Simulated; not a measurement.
# Timings for CH3BGa: HF and r²SCAN

CH3BGa (SMILES [BH2-]=[CH][Ga]) has 6 atoms, and is taken here with a charge of −1 and with spin multiplicity 1. A run at the r²SCAN-D4/def2-SVPD level (102 basis functions) finished in 4.5 s, on 1 thread of an Arm Neoverse N1.

Neighbour distances: Ga–C 1.95 Å, B–C 1.48 Å, C–H 1.11 Å, B–H 1.22 to 1.24 Å. Single points, run with an electronic-structure code. Each run used 1 thread of an Arm Neoverse N1.
- r²SCAN-D4 (def2-SVPD, 102 functions; no search from other starts): 4.5 s; energy −1989.26390 hartree
- HF (STO-3G, 31 functions): 0.86 s; energy −1964.18541 hartree

No ratio is drawn from the two times, since the runs differ in settings.

The r²SCAN-D4/def2-SVPD run was launched with `dft run input.yaml --threads 1 --pin off --max-ram 2610MiB --events-out events.jsonl --progress --plain --runs-dir runs`.

Each time is the wall time of a single run on a host shared with other jobs, which makes it rough. The times of the program are those of a development build of December 2026. Unless noted, its times include a search for a lower state from other starts. The results hold for the settings shown, and need not be converged.
